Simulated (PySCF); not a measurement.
The cost of calculations on C3AlFN3

C3AlFN3 (SMILES N#[C][Al-]([F])([C]#N)[C]#N) has 8 atoms, and is taken here with a charge of −1 and with spin multiplicity 1. An NMR calculation at the PBE0/pcSseg-1 level (143 basis functions) needed 7.7 s in PySCF, on 1 thread of an Arm Neoverse V2. Every run below took under ten seconds.

Neighbour distances: Al–F 1.70 Å, Al–C 1.98 Å, C–N 1.16 Å. NMR calculation, computed with PySCF 2.14.0 (with in-house routines). Settings: pcSseg-1 (143 functions); density fitting. PBE0 took 7.7 s on 1 thread of an Arm Neoverse V2. Result: mean C shielding 46.6 ppm, HOMO–LUMO gap 8.60 eV.

The geometry is the same as above. Single point, run with PySCF 2.14.0 (with in-house routines). Settings: ma-def2-SVP (148 functions); density fitting. ωB97X-D3(BJ) took 4.6 s on 1 thread of an Arm Neoverse V2. Result: energy −620.83133 hartree, HOMO–LUMO gap 12.29 eV.

Times are wall-clock times, each measured once on a host shared with other jobs, which makes it rough. Results belong to these settings; their convergence is not shown here.
